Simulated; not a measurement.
# What PBE and PBE0 cost for C8H18As2N2Ni

C8H18As2N2Ni has 31 atoms, and is taken here as neutral and with spin multiplicity 3, which need not be its ground state. A run at the PBE0-D4/def2-SVP level (325 basis functions) needed 73 s, on 4 threads of an Arm Neoverse V1, building on an earlier run.

Neighbour distances include: Ni–As 2.35 Å, C–As 1.95 to 1.96 Å, Ni–C 1.90 Å, C–N 1.18 Å. Single points, computed with an electronic-structure code. Settings: unrestricted; no search from other starts. Each one ran with 4 threads of an Arm Neoverse V1.

| Method | Basis | Energy (hartree) | Wall time | Notes |
| --- | --- | --- | --- | --- |
| PBE-D4 | def2-SVP (325 functions) | −6402.79272 | 25 s | started from an earlier run |
| r²SCAN-D4 | def2-SVP (325 functions) | −6403.97361 | 58 s | started from an earlier run |
| HF | STO-3G (122 functions) | −6326.03226 | 44 s |  |
| PBE0-D4 | def2-SVP (325 functions) | −6402.95916 | 73 s | started from an earlier run |

No ratio to PBE-D4/def2-SVP is drawn for r²SCAN-D4/def2-SVP or PBE0-D4/def2-SVP, because of a start from an earlier run. ⟨S²⟩ of the unrestricted determinant reaches 3.39, against 2.00 for a pure spin state.

The PBE0-D4/def2-SVP run was launched with `dft run in.yaml --threads 4 --pin off --events-out ev --progress --plain --max-ram 9574MiB`.

Times are wall-clock times, each measured once on a shared host, where other jobs can slow it. The times of the program are those of a development build of December 2026. Results belong to these settings; their convergence is not shown here.
